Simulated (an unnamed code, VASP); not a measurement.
# How long does HSE06 take for NiTe2?

The system is a crystal of composition NiTe2. A run at the HSE06 level (3 atoms, 6×6×6 k mesh) needed 45 s in the unnamed code, on 2 threads of an Arm Neoverse V2.

Cell: 3 atoms, space group Fm-3m, edges of 4.628 Å, angles of 60°, 23.37 Å³ per atom. Single points with forces and stress, computed with the unnamed code. Settings: no spin polarisation.

| Method | Basis | k mesh | Gap (eV) | Pressure (GPa) | Wall time | Hardware | Notes |
| --- | --- | --- | --- | --- | --- | --- | --- |
| PBE | PAW, 420 eV | 6×6×6 | none | 0.8 | 1.4 s | 4 threads, Arm Neoverse N1 |  |
| r²SCAN | PAW, 500 eV | 8×8×8 | none | −0.1 | 5.3 s | 2 threads, Arm Neoverse V2 | also bands on a path |
| HSE06 | PAW, 420 eV | 6×6×6 | none | −1.8 | 45 s | 2 threads, Arm Neoverse V2 |  |

No ratio to PBE is drawn for r²SCAN or HSE06, since the runs differ in hardware or settings.

Starting cell: 3 atoms, space group Fm-3m, edges of 4.567 Å, angles of 60°, 22.45 Å³ per atom. Relaxation of cell and atoms, run with VASP 6.6.1. Settings: plane waves to 660 eV with PAW (Ni, Te); a 6×6×6 k mesh; no spin polarisation; r²SCAN+rVV10. Result: relaxed volume 23.11 Å³/atom, no gap.

r²SCAN+rVV10 includes a first relaxation with PBE.

The HSE06 run was launched with `dft run input.yaml --threads 2 --pin off --max-ram 2211MiB --backend cpu --events-out ev --progress --plain --runs-dir out`.

Each time is the wall time of a single run on a shared host, where other jobs can slow it. The unnamed code was a development build of December 2026, and later builds may differ in speed. The results hold for the settings shown, and need not be converged.
